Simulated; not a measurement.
# The cost of calculations on C3H8FSi

C3H8FSi (SMILES C[C+](C)[SiH2]F) has 13 atoms, and is taken here with a charge of +1 and with spin multiplicity 1. A run at the r²SCAN-D4/def2-SVP level (114 basis functions) took 2.1 s, on 2 threads of an Arm Neoverse V1. Every run below took under ten seconds.

Neighbour distances include: Si–F 1.59 Å, Si–C 1.94 Å, C–C 1.43 to 1.44 Å, Si–H 1.45 Å. Single points, computed with an electronic-structure code. Each one ran with 2 threads of an Arm Neoverse V1.

| Method | Basis | Energy (hartree) | Wall time | Notes |
| --- | --- | --- | --- | --- |
| r²SCAN-D4 | def2-SVP (114 functions) | −507.79593 | 2.1 s | no search from other starts |
| HF | STO-3G (37 functions) | −500.30145 | 0.18 s |  |

No ratio is drawn from the two times, since the runs differ in settings.

The r²SCAN-D4/def2-SVP run was launched with `dft run input.yaml --threads 2 --pin off --max-ram 4350MiB --events-out events.jsonl --progress --plain --runs-dir runs`.

Each time is the wall time of a single run on a host shared with other jobs, which makes it rough. The program was a development build of December 2026, and later builds may differ in speed. Unless noted, its times include a search for a lower state from other starts. Results belong to these settings; their convergence is not shown here.
